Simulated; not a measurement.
# What r²SCAN and PBE0 cost for C3H4BF3O2

C3H4BF3O2 (SMILES FC(F)(F)C1COBO1) has 13 atoms, and is taken here as neutral and with spin multiplicity 3, which need not be its ground state. A run at the PBE0/def2-SVPD level (227 basis functions) took 23 s, on 4 threads of an Arm Neoverse V1. Every run below took under a minute.

Neighbour distances include: C–F 1.33 to 1.35 Å, C–O 1.42 to 1.43 Å, B–O 1.36 to 1.37 Å, C–C 1.52 to 1.55 Å. Single point, computed with an electronic-structure code. Settings: def2-SVPD (227 functions); unrestricted. PBE0 took 23 s on 4 threads of an Arm Neoverse V1. Result: energy −590.37267 hartree.

Another geometry was used too. Neighbour distances include: C–F 1.33 to 1.35 Å, C–O 1.40 to 1.41 Å, B–O 1.35 to 1.37 Å, C–C 1.53 to 1.55 Å. Single point, computed with an electronic-structure code. Settings: def2-SVP (146 functions); unrestricted; no search from other starts. r²SCAN-D4 took 5.1 s on 4 threads of an Arm Neoverse V1. Result: energy −590.66794 hartree.

The PBE0/def2-SVPD run was launched with `dft run input.yaml --threads 4 --pin off --max-ram 7830MiB --events-out events.jsonl --progress --plain --runs-dir runs`.

Times are wall-clock times, each measured once on a host shared with other jobs, which makes it rough. The program was a development build of December 2026, and later builds may differ in speed. Unless noted, its times include a search for a lower state from other starts. Results belong to these settings; their convergence is not shown here.
